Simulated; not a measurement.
# Timings for C5H8AlN: HF and r²SCAN

C5H8AlN (SMILES C=C[CH](C#N)[AlH][CH3]) has 15 atoms, and is taken here as neutral and with spin multiplicity 1. A run at the r²SCAN-D4/def2-SVP level (142 basis functions) needed 6.6 s, on 2 threads of an AMD EPYC (Zen 3).

Neighbour distances include: Al–C 1.98 to 2.06 Å, C–N 1.15 Å, C–C 1.33 to 1.49 Å, Al–H 1.54 Å. Single points, run with an electronic-structure code. Each run used 2 threads of an AMD EPYC (Zen 3).
- r²SCAN-D4 (def2-SVP, 142 functions; no search from other starts): 6.6 s; energy −492.03736 hartree, HOMO–LUMO gap 3.88 eV
- HF (STO-3G, 47 functions): 0.76 s; energy −484.39852 hartree

No cost ratio is given, since the runs differ in settings.

The r²SCAN-D4/def2-SVP run was launched with `dft run input.yaml --threads 2 --pin off --max-ram 5220MiB --events-out events.jsonl --progress --plain --runs-dir runs`.

Times are wall-clock times, each measured once on a host shared with other jobs, which makes it rough. The program was a development build of December 2026, and later builds may differ in speed. Unless noted, its times include a search for a lower state from other starts. The results hold for the settings shown, and need not be converged.
